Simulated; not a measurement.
# The cost of calculations on Li4

Li4 has 4 atoms, and is taken here as neutral and with spin multiplicity 3, which need not be its ground state. A run at the PBE0/def2-TZVP level (56 basis functions) needed 0.75 s, on 4 threads of an Arm Neoverse V1. Every run below took under ten seconds.

Neighbour distances: Li–Li 2.77 to 3.15 Å. Single points, computed with an electronic-structure code. Settings: def2-TZVP (56 functions); unrestricted; no search from other starts. Each run used 4 threads of an Arm Neoverse V1.
- PBE (started from an earlier run): 0.55 s; energy −29.92452 hartree
- r²SCAN (started from an earlier run): 1.3 s; energy −29.99439 hartree
- PBE0: 0.75 s; energy −29.94080 hartree

No ratio to PBE is drawn for r²SCAN or PBE0, because of different settings or a start from an earlier run.

The PBE0 run was launched with `dft run in.yaml --threads 4 --pin off --events-out ev --progress --plain --max-ram 3916MiB`.

Each time is the wall time of a single run on a shared host, where other jobs can slow it. The program was a development build of December 2026, and later builds may differ in speed. Results belong to these settings; their convergence is not shown here.
